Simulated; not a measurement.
# Timings for AgTlF3: PBE and r²SCAN

The system is a periodic cell of composition AgTlF3. A run at the r²SCAN level (5 atoms, 6×6×6 k mesh) needed 6.0 s, on 8 threads of an Arm Neoverse V2. Every run below took under ten seconds.

Cell: 5 atoms, edges of 4.428, 4.428 and 4.429 Å, angles of 90.5°, 90.5° and 89.6°, 17.37 Å³ per atom. Single points with forces and stress, run with an electronic-structure code. Settings: a 6×6×6 k mesh; no spin polarisation.

| Method | Basis | Gap (eV) | Pressure (GPa) | Largest force (eV/Å) | Wall time | Hardware |
| --- | --- | --- | --- | --- | --- | --- |
| PBE | PAW, 420 eV | none | 0.0 | 0.040 | 2.2 s | 4 threads, Intel Xeon 6975P-C (Granite Rapids) |
| r²SCAN | PAW, 500 eV | none | −3.5 | 0.044 | 6.0 s | 8 threads, Arm Neoverse V2 |

No ratio is drawn from the two times, since the runs differ in hardware and settings.

The r²SCAN run was launched with `dft run input.yaml --threads 8 --pin off --max-ram 15360MiB --backend cpu --events-out ev --progress --plain --runs-dir out`.

Times are wall-clock times, each measured once on a shared host, where other jobs can slow it. The times of the program are those of a development build of December 2026. The results hold for the settings shown, and need not be converged.
